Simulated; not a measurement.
# Timings for TiNH4OClF2: HF and B3LYP

TiNH4OClF2 has 10 atoms, and is taken here as neutral and with spin multiplicity 1. A geometry optimisation at the B3LYP/def2-SVP level (125 basis functions) finished in 53 s, on 4 threads of an Arm Neoverse V2.

Neighbour distances at the start include: Ti–Cl 2.33 Å, Ti–F 1.74 Å, Ti–O 1.75 Å, O–H 0.97 Å. No bond of normal length joins TiHOClF2 and NH3, which come within 2.53 Å. Geometry optimisation, computed with an electronic-structure code. Settings: def2-SVP (125 functions). B3LYP took 53 s on 4 threads of an Arm Neoverse V2. Result: energy −1641.54896 hartree, dipole 2.88 D.

Neighbour distances at the start include: Ti–Cl 2.20 Å, Ti–F 1.72 Å, Ti–O 1.85 Å, O–H 0.95 Å. No bond of normal length joins TiHOClF2 and NH3, which come within 2.22 Å. Geometry optimisation, run with an electronic-structure code. Settings: def2-SVP (125 functions). HF took 45 s on 2 threads of an Arm Neoverse V1. Result: energy −1638.17109 hartree, dipole 5.89 D.

The B3LYP run was launched with `dft run input.yaml --threads 4 --pin off --max-ram 5120MiB --backend cpu --events-out ev --progress --plain --runs-dir out`.

Times are wall-clock times, each measured once on a shared host, where other jobs can slow it. The program was a development build of December 2026, and later builds may differ in speed. Unless noted, its times include a search for a lower state from other starts. The results hold for the settings shown, and need not be converged.
